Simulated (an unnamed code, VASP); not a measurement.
# Si4Cl: results and run times by method

The system is a periodic cell of composition Si4Cl. A run at the r²SCAN level (5 atoms, 10×10×10 k mesh) finished in 11 s in the unnamed code, on 1 thread of an Intel Xeon 6975P-C (Granite Rapids).

Starting cell: 10 atoms, space group P1, edges of 5.885, 6.075 and 7.019 Å, angles of 79.7°, 78.8° and 72°, 23.22 Å³ per atom. Relaxation of cell and atoms, run with VASP 6.6.1. Settings: plane waves to 600 eV with PAW (Cl, Si); a 4×4×4 k mesh; no spin polarisation; PBE. Result: relaxed volume 23.36 Å³/atom, no gap.

Another cell: 5 atoms, space group I4/mmm, edges of 5.562 Å, angles of 133.3°, 133.3° and 68.2°, 17.91 Å³ per atom. Single point with forces and stress, computed with the unnamed code. Settings: plane waves to 500 eV with PAW; a 10×10×10 k mesh; no spin polarisation. r²SCAN took 11 s on 1 thread of an Intel Xeon 6975P-C (Granite Rapids). Result: no gap, pressure −0.6 GPa, largest force 0.006 eV/Å.

The r²SCAN run was launched with `dft run input.yaml --threads 1 --pin off --max-ram 2560MiB --backend cpu --events-out ev --progress --plain --runs-dir out`.

Times are wall-clock times, each measured once on a shared host, where other jobs can slow it. The times of the unnamed code are those of a development build of December 2026. Results belong to these settings; their convergence is not shown here.
